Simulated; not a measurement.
# RhCl4 at 2 levels of theory: results, times and hardware

The system is a crystal of composition RhCl4. A run at the r²SCAN level (5 atoms, 10×10×10 k mesh) needed 89 s, on 1 thread of an Intel Xeon 6975P-C (Granite Rapids). Every run below took under five minutes.

Cell: 5 atoms, space group I4/mmm, edges of 6.498 Å, angles of 136°, 136° and 64°, 26.13 Å³ per atom. Single points with forces, stress and populations, run with an electronic-structure code. Settings: a 10×10×10 k mesh; spin-polarised. Hardware for each run: 1 thread of an Intel Xeon 6975P-C (Granite Rapids).
- PBE (plane waves to 420 eV with PAW; also bands on a path, DOS and Bader charges): 97 s; no gap, pressure 0.0 GPa, largest force 0.002 eV/Å, net moment 2.02 μB
- r²SCAN (plane waves to 500 eV with PAW): 89 s; no gap, pressure −1.4 GPa, largest force 0.262 eV/Å, net moment 2.02 μB

No cost ratio is given, since the runs differ in settings.

The r²SCAN run was launched with `dft run input.yaml --threads 1 --pin off --max-ram 2560MiB --backend cpu --events-out ev --progress --plain --runs-dir out`.

Times are wall-clock times, each measured once on a host shared with other jobs, which makes it rough. The times of the program are those of a development build of December 2026. With spin, its times can include a search for a lower state. Some runs may not have reached the lowest state. Results belong to these settings; their convergence is not shown here.
